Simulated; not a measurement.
# C3H4Cl3InN2: results and run times by method

C3H4Cl3InN2 has 13 atoms, and is taken here as neutral and with spin multiplicity 1. A run at the CCSD(T)/def2-SVP level (170 basis functions) needed 2.3 min, on 4 threads of an Intel Xeon at 2.5 GHz, building on an earlier run. Every run below took under five minutes.

Neighbour distances include: In–Cl 2.36 to 2.42 Å, In–N 2.28 Å, N–N 1.34 Å, C–N 1.35 Å. Single points, computed with an electronic-structure code. Settings: no search from other starts. Each one ran with 4 threads of an Intel Xeon at 2.5 GHz.

| Method | Basis | Energy (hartree) | Correlation energy (hartree) | HOMO–LUMO gap (eV) | Dipole (D) | Wall time | Notes |
| --- | --- | --- | --- | --- | --- | --- | --- |
| PBE-D4 | def2-TZVP (340 functions) | −1796.45083 | – | 4.36 | – | 14 s | core potential; started from an earlier run |
| r²SCAN-D4 | def2-TZVP (340 functions) | −1797.13158 | – | 4.94 | 7.09 | 30 s | core potential; started from an earlier run; also forces |
| HF | STO-3G (83 functions) | −7268.94206 | – | 14.53 | – | 2.3 s |  |
| B3LYP-D4 | def2-TZVP (340 functions) | −1797.40085 | – | 6.09 | – | 27 s | core potential; started from an earlier run |
| PBE0-D4 | def2-TZVP (340 functions) | −1796.56721 | – | 6.68 | – | 31 s | core potential; started from an earlier run |
| ωB97M-V | def2-TZVP (340 functions) | −1797.07533 | – | 10.93 | – | 57 s | core potential; started from an earlier run |
| MP2 | def2-TZVP (340 functions) | −1794.54470 | −1.70609 | – | – | 33 s | 24 frozen orbitals; core potential; started from an earlier run |
| RPA@PBE | def2-TZVP (340 functions) | −1795.36682 | −2.63667 | – | – | 35 s | 24 frozen orbitals; core potential; started from an earlier run |
| CCSD(T) | def2-SVP (170 functions) | −1793.41876 | −1.30477 | – | – | 2.3 min | 24 frozen orbitals; core potential; started from an earlier run |

No ratio to PBE-D4/def2-TZVP is drawn for the higher levels, because of different settings or a start from an earlier run.

The CCSD(T)/def2-SVP run was launched with `dft run in.yaml --threads 4 --pin off --events-out ev --progress --plain --max-ram 4787MiB`.

Each time is the wall time of a single run on a host shared with other jobs, which makes it rough. The times of the program are those of a development build of December 2026. Results belong to these settings; their convergence is not shown here.
